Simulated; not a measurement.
Timings for Al48BiO70: PBEsol and HSE06

The system is a supercell of composition Al48BiO70 with a charge of +1 per cell. A run at the HSE06 level (119 atoms, 1×1×1 shifted k mesh) took 37 s, on one NVIDIA GB300 GPU and 8 threads of an Arm Neoverse V2. Every run below took under a minute.

Cell: 119 atoms, edges of 9.548, 9.548 and 13.014 Å, angles of 90°, 90° and 120°, 8.63 Å³ per atom. Single point with forces, populations and analysis of states, run with an electronic-structure code. Settings: plane waves to 420 eV with PAW; a 1×1×1 shifted k mesh; no spin polarisation; symmetry off. HSE06 took 37 s on one NVIDIA GB300 GPU and 8 threads of an Arm Neoverse V2. Result: gap 2.58 eV, largest force 0.242 eV/Å.

Starting cell: 119 atoms, edges of 9.548, 9.548 and 13.014 Å, angles of 90°, 90° and 120°, 8.63 Å³ per atom. Its atoms' positions may differ from those above. Relaxation of the atoms, computed with an electronic-structure code. Further output: populations. Settings: plane waves to 420 eV with PAW; a 1×1×1 shifted k mesh; no spin polarisation; symmetry off. PBEsol took 26 s on one NVIDIA GB300 GPU and 8 threads of an Arm Neoverse V2. Result: gap 1.58 eV.

The HSE06 run was launched with:
    dft run in.yaml --threads 8 --pin off --max-ram 118750MiB --runs-dir r --events-out ev --progress --plain --backend cuda --devices 0,

Each time is the wall time of a single run on a host shared with other jobs, which makes it rough. Other jobs may have used the GPU too. The times of the program are those of a development build of December 2026. Gaps lie between the cell's highest filled and lowest empty level on the k mesh. The 1×1×1 mesh is coarse, and a denser one would cost more. The results hold for the settings shown, and need not be converged.
